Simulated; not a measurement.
# What PBEsol and HSE06 cost for Ge11Si5

The system is a periodic cell of composition Ge11Si5. A run at the HSE06 level (64 atoms, 1×1×1 k mesh) took 36 s, on one NVIDIA GB300 GPU and 8 threads of an Arm Neoverse V2.

Cell: 64 atoms, space group P1, edges of 11.179 Å, angles of 90°, 21.83 Å³ per atom. Single point with forces, populations and analysis of states, computed with an electronic-structure code. Settings: plane waves to 420 eV with PAW; a 1×1×1 k mesh; no spin polarisation. HSE06 took 36 s on one NVIDIA GB300 GPU and 8 threads of an Arm Neoverse V2. Result: gap 1.11 eV, largest force 0.100 eV/Å.

Starting cell: 64 atoms, space group P1, edges of 11.201 Å, angles of 90°, 21.96 Å³ per atom. Relaxation of the atoms and part of the cell, run with an electronic-structure code. Further output: populations. Settings: plane waves to 420 eV with PAW; a 1×1×1 shifted k mesh; no spin polarisation; symmetry off. PBEsol took 7.2 s on one NVIDIA GB300 GPU and 8 threads of an Arm Neoverse V2. Result: relaxed volume 21.83 Å³/atom, gap 0.92 eV.

The HSE06 run was launched with `dft run in.yaml --threads 8 --pin off --max-ram 76000MiB --runs-dir r --events-out ev --progress --plain --backend cuda --devices 0,`.

Times are wall-clock times, each measured once on a shared host, where other jobs can slow it. Other jobs may have used the GPU too. The times of the program are those of a development build of December 2026. Gaps are read on the k mesh, which can miss the band edges. Results belong to these settings; their convergence is not shown here.
